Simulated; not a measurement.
# The cost of calculations on AlSiNH3OCl

AlSiNH3OCl has 8 atoms, and is taken here as neutral and with spin multiplicity 1. A run at the r²SCAN-D4/def2-SVP level (97 basis functions) finished in 2.3 s, on 2 threads of an Arm Neoverse V2. Every run below took under ten seconds.

Neighbour distances include: Al–Cl 2.04 Å, Al–Si 2.68 Å, Si–O 1.80 Å, Al–O 1.87 Å. Single points, computed with an electronic-structure code. Each one ran with 2 threads of an Arm Neoverse V2.

| Method | Basis | Energy (hartree) | HOMO–LUMO gap (eV) | Wall time | Notes |
| --- | --- | --- | --- | --- | --- |
| r²SCAN-D4 | def2-SVP (97 functions) | −1123.51324 | 4.05 | 2.3 s | no search from other starts |
| HF | STO-3G (40 functions) | −1108.73073 | – | 0.18 s |  |

No ratio is drawn from the two times, since the runs differ in settings.

The r²SCAN-D4/def2-SVP run was launched with `dft run input.yaml --threads 2 --pin off --max-ram 4350MiB --events-out events.jsonl --progress --plain --runs-dir runs`.

Each time is the wall time of a single run on a host shared with other jobs, which makes it rough. The program was a development build of December 2026, and later builds may differ in speed. Unless noted, its times include a search for a lower state from other starts. Results belong to these settings; their convergence is not shown here.
